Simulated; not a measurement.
C14H15IO4S: results and run times by method

C14H15IO4S (SMILES COc1ccc([I+]c2ccccc2)cc1.CS(=O)(=O)[O-]) has 35 atoms, and is taken here as neutral and with spin multiplicity 3, which need not be its ground state. A run at the PBE0-D4/def2-TZVP level (735 basis functions) needed 18 s, on one NVIDIA H100 GPU and 2 threads of an AMD EPYC 7R13 (Zen 3). Every run below took under a minute.

Neighbour distances include: C–I 2.12 to 2.18 Å, S–O 1.50 to 1.52 Å, C–S 1.81 Å, C–O 1.34 to 1.43 Å. No bond of normal length joins C13H12IO and CH3O3S, which come within 1.96 Å. Single points, run with an electronic-structure code. Settings: unrestricted; no search from other starts; density fitting; core potential. Hardware for each run: one NVIDIA H100 GPU and 2 threads of an AMD EPYC 7R13 (Zen 3).

Method   Basis                      Energy (hartree)  Dipole (D)  Wall time  Notes
PBE-D4   def2-TZVP (735 functions)  −1538.31637       –           11 s       started from an earlier run
B97M-V   def2-SVPD (554 functions)  −1538.14753       3.52        40 s       also forces
PBE0-D4  def2-TZVP (735 functions)  −1538.37278       –           18 s

No ratio to PBE-D4/def2-TZVP is drawn for B97M-V/def2-SVPD or PBE0-D4/def2-TZVP, since the runs differ in settings.

The PBE0-D4/def2-TZVP run was launched with:
    dft run in.yaml --threads 2 --pin off --events-out ev --progress --plain --max-ram 32768MiB --backend cuda --devices 0, --max-vram 18GiB

Each time is the wall time of a single run on a host shared with other jobs, which makes it rough. Other jobs may have used the GPU too. The times of the program are those of a development build of December 2026. The results hold for the settings shown, and need not be converged.
